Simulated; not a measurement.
# What PBE and r²SCAN cost for LiSr2Ge3

The system is a crystal of composition LiSr2Ge3. A relaxation of cell and atoms at the r²SCAN level (12 atoms, 6×6×6 k mesh) needed 9.3 min, on 2 threads of an Arm Neoverse N1.

Starting cell: 12 atoms, space group Fmmm, edges of 8.785, 8.656 and 6.329 Å, angles of 69.8°, 67.6° and 42.5°, 24.94 Å³ per atom. Relaxations of cell and atoms, computed with an electronic-structure code. Settings: a 6×6×6 k mesh; no spin polarisation.

| Method | Basis | Relaxed volume (Å³/atom) | Gap (eV) | Wall time | Hardware |
| --- | --- | --- | --- | --- | --- |
| PBE | PAW, 420 eV | 25.38 | none | 11 min | 1 thread, AMD EPYC 7571 |
| r²SCAN | PAW, 500 eV | 24.95 | none | 9.3 min | 2 threads, Arm Neoverse N1 |

No ratio is drawn from the two times, since the runs differ in hardware and settings.

The r²SCAN run was launched with `dft run input.yaml --threads 2 --pin off --max-ram 4096MiB --backend cpu --events-out ev --progress --plain --runs-dir out`.

Times are wall-clock times, each measured once on a host shared with other jobs, which makes it rough. The program was a development build of December 2026, and later builds may differ in speed. The results hold for the settings shown, and need not be converged.
